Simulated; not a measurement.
# Timings for Li2H: PBE, PBE-QIDH and more

Li2H has 3 atoms, and is taken here as neutral and with spin multiplicity 2. A run at the PBE-QIDH/def2-TZVP level (34 basis functions) took 0.20 s, on 4 threads of an Intel Xeon 6975P-C (Granite Rapids), building on an earlier run.

Neighbour distances: Li–H 1.69 Å. Single points, run with an electronic-structure code. Settings: def2-TZVP (34 functions); unrestricted; no search from other starts; started from an earlier run. Hardware for each run: 4 threads of an Intel Xeon 6975P-C (Granite Rapids).

| Method | Energy (hartree) | Wall time | Notes |
| --- | --- | --- | --- |
| PBE-D4 | −15.54438 | 0.20 s | also forces |
| B97M-V | −15.65219 | 0.40 s |  |
| r²SCAN-D4 | −15.57948 | 0.35 s |  |
| PBE0-D4 | −15.55068 | 0.15 s |  |
| PBE-QIDH | −15.54822 | 0.20 s | no frozen orbitals |

No ratio to PBE-D4 is drawn for the higher levels, since the runs differ in settings.

The PBE-QIDH run was launched with `dft run in.yaml --threads 4 --pin off --events-out ev --progress --plain --max-ram 3916MiB`.

Each time is the wall time of a single run on a shared host, where other jobs can slow it. The times of the program are those of a development build of December 2026. Results belong to these settings; their convergence is not shown here.
